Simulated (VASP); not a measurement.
# How long does HSE06 take for Bi?

The system is a crystal of composition Bi. A run at the HSE06 level (2 atoms, 8×8×4 k mesh) needed 3.1 h in VASP, with 1 MPI rank on an AMD EPYC (Zen 5).

Starting cell: 4 atoms, space group P6_3/mmc, edges of 3.747, 3.747 and 12.084 Å, angles of 90°, 90° and 120°, 36.73 Å³ per atom. Relaxations of cell and atoms, computed with VASP 6.6.1. Settings: a 6×6×2 k mesh; no spin polarisation.

| Method | Basis | Relaxed volume (Å³/atom) | Gap (eV) | Wall time | Hardware |
| --- | --- | --- | --- | --- | --- |
| PBE | PAW (Bi_d), 600 eV | 31.34 | none | 2.7 min | 1 MPI rank, Intel Xeon 6975P-C (Granite Rapids) |
| PBEsol | PAW (Bi_d), 600 eV | 29.83 | none | 2.1 min | 1 MPI rank, AMD EPYC 9R45 (Zen 5) |
| r²SCAN | PAW (Bi_d), 550 eV | 30.92 | none | 26 min | 1 MPI rank, AMD EPYC (Zen 5) |

No ratio to PBE is drawn for r²SCAN, since the runs differ in hardware and settings. The time of r²SCAN includes a first relaxation with PBE, which took 2.9 min. A busy host probably lengthened the run of PBE.

Another cell: 2 atoms, space group P6_3/mmc, edges of 3.509, 3.509 and 5.883 Å, angles of 90°, 90° and 120°, 31.37 Å³ per atom. Single points with forces, stress and fields on a grid, run with VASP 6.6.1. Settings: no spin polarisation.

| Method | Basis | k mesh | Gap (eV) | Pressure (GPa) | Wall time | Hardware |
| --- | --- | --- | --- | --- | --- | --- |
| PBE | PAW (Bi_d), 500 eV | 6×6×4 | none | −0.2 | 20 s | 1 MPI rank, Intel Xeon |
| HSE06 | PAW (Bi_d), 400 eV | 8×8×4 | none | −1.4 | 3.1 h | 1 MPI rank, AMD EPYC (Zen 5) |

No ratio is drawn from the two times, since the runs differ in hardware and settings. The time of HSE06 includes a first step with PBE, which took 16 s.

Each step of the HSE06 run was launched with `mpirun -np 1 vasp_std > vasp.out`.

Times are wall-clock times, each measured once on a host shared with other jobs, which makes it rough. Results belong to these settings; their convergence is not shown here.
